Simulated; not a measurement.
# Ga2SiNH2Cl at 3 levels of theory: results, times and hardware

Ga2SiNH2Cl has 7 atoms, and is taken here as neutral and with spin multiplicity 1. A run at the CCSD(T)/def2-SVP level (124 basis functions) needed 15 s, on 2 threads of an Intel Xeon 6975P-C (Granite Rapids). Every run below took under a minute.

Neighbour distances include: Ga–Cl 2.44 to 2.65 Å, Ga–Si 2.90 Å, Ga–N 2.04 Å, Si–N 1.69 Å. Single points, computed with an electronic-structure code. Each one ran with 2 threads of an Intel Xeon 6975P-C (Granite Rapids).
- MP2 (def2-TZVPP, 239 functions; 29 frozen orbitals): 7.8 s; energy −4651.58846 hartree, correlation energy −0.91737 hartree
- CCSD(T) (def2-SVP, 124 functions; 29 frozen orbitals): 15 s; energy −4650.67739 hartree, correlation energy −0.82872 hartree

No ratio is drawn from the two times, since the runs differ in settings.

Another geometry was used too. Neighbour distances include: Ga–Cl 2.34 to 2.52 Å, Ga–Si 2.88 Å, Ga–N 2.09 Å, Si–N 1.70 Å. Single point, run with an electronic-structure code. Settings: def2-SVP (124 functions); no search from other starts. r²SCAN-D4 took 1.8 s on 2 threads of an Intel Xeon 6975P-C (Granite Rapids). Result: energy −4654.56562 hartree, HOMO–LUMO gap 2.17 eV.

The CCSD(T)/def2-SVP run was launched with `dft run input.yaml --threads 2 --pin off --max-ram 4350MiB --events-out events.jsonl --progress --plain --runs-dir runs`.

Times are wall-clock times, each measured once on a host shared with other jobs, which makes it rough. The times of the program are those of a development build of December 2026. Unless noted, its times include a search for a lower state from other starts. Results belong to these settings; their convergence is not shown here.
